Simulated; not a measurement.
# How long does PBE0 take for K4?

K4 has 4 atoms, and is taken here as neutral and with spin multiplicity 3, which need not be its ground state. A run at the PBE0/def2-TZVP level (132 basis functions) took 8.5 s, on 4 threads of an Arm Neoverse V2.

Neighbour distances: K–K 4.13 to 4.68 Å. Single points, computed with an electronic-structure code. Settings: def2-TZVP (132 functions); unrestricted; no search from other starts. Each run used 4 threads of an Arm Neoverse V2.
- PBE (started from an earlier run): 4.0 s; energy −2398.80864 hartree
- r²SCAN (started from an earlier run): 12 s; energy −2399.52250 hartree
- PBE0: 8.5 s; energy −2398.99620 hartree

No ratio to PBE is drawn for r²SCAN or PBE0, because of different settings or a start from an earlier run.

The PBE0 run was launched with `dft run in.yaml --threads 4 --pin off --events-out ev --progress --plain --max-ram 3916MiB`.

Times are wall-clock times, each measured once on a shared host, where other jobs can slow it. The times of the program are those of a development build of December 2026. The results hold for the settings shown, and need not be converged.
